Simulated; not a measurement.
# WH2O4 at 3 levels of theory: results, times and hardware

WH2O4 has 7 atoms, and is taken here with a charge of +1 and with spin multiplicity 2. A run at the PBE0-D4/def2-TZVP level (176 basis functions) finished in 3.3 s, on 4 threads of an Arm Neoverse V2, building on an earlier run. Every run below took under ten seconds.

Neighbour distances: W–O 1.71 to 1.96 Å, O–O 1.46 Å, W–H 1.70 Å, O–H 0.97 Å. Single points, computed with an electronic-structure code. Settings: def2-TZVP (176 functions); unrestricted; no search from other starts; core potential; started from an earlier run. Each run used 4 threads of an Arm Neoverse V2.

| Method | Energy (hartree) | Wall time |
| --- | --- | --- |
| PBE-D4 | −368.79261 | 2.4 s |
| r²SCAN-D4 | −368.92973 | 6.0 s |
| PBE0-D4 | −368.68360 | 3.3 s |

No ratio to PBE-D4 is drawn for r²SCAN-D4 or PBE0-D4, because of a start from an earlier run.

The PBE0-D4 run was launched with `dft run in.yaml --threads 4 --pin off --events-out ev --progress --plain --max-ram 3916MiB`.

Times are wall-clock times, each measured once on a host shared with other jobs, which makes it rough. The times of the program are those of a development build of December 2026. Results belong to these settings; their convergence is not shown here.
